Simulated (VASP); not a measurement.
# RbPdO2: results and run times by method

The system is a crystal of composition RbPdO2. A run at the r²SCAN+SOC level (4 atoms, 6×6×6 k mesh) needed 52 min in VASP, with 4 MPI ranks on an AMD EPYC 7R13 (Zen 3).

Cell: 4 atoms, space group R-3m, edges of 3.301, 3.301 and 6.495 Å, angles of 104.7°, 104.7° and 60°, 14.65 Å³ per atom. Single point with forces, stress and populations, run with VASP 6.6.1. Settings: plane waves to 660 eV with PAW (O, Pd, Rb_sv); a 6×6×6 k mesh; noncollinear spin. r²SCAN+SOC took 52 min with 4 MPI ranks on an AMD EPYC 7R13 (Zen 3). Result: pressure −2.5 GPa, largest force 0.617 eV/Å.

The forces show that the atoms are well away from equilibrium. The time of r²SCAN+SOC includes a first step with PBE, which took 8.3 min.

Another cell: 4 atoms, space group R-3m, edges of 3.483, 3.483 and 6.422 Å, angles of 105.7°, 90° and 120°, 16.02 Å³ per atom. Single point with forces and stress, run with VASP 6.6.1. Settings: plane waves to 600 eV with PAW (O, Pd, Rb_sv); a 10×10×10 k mesh; no spin polarisation. LDA took 2.4 min with 1 MPI rank on an AMD EPYC 7R13 (Zen 3). Result: no gap, pressure −15.6 GPa, largest force 0.952 eV/Å.

The forces show that the atoms are well away from equilibrium. A busy host probably lengthened the run of LDA.

Each step of the r²SCAN+SOC run was launched with `mpirun -np 4 vasp_ncl > vasp.out`.

Each time is the wall time of a single run on a shared host, where other jobs can slow it. The results hold for the settings shown, and need not be converged.
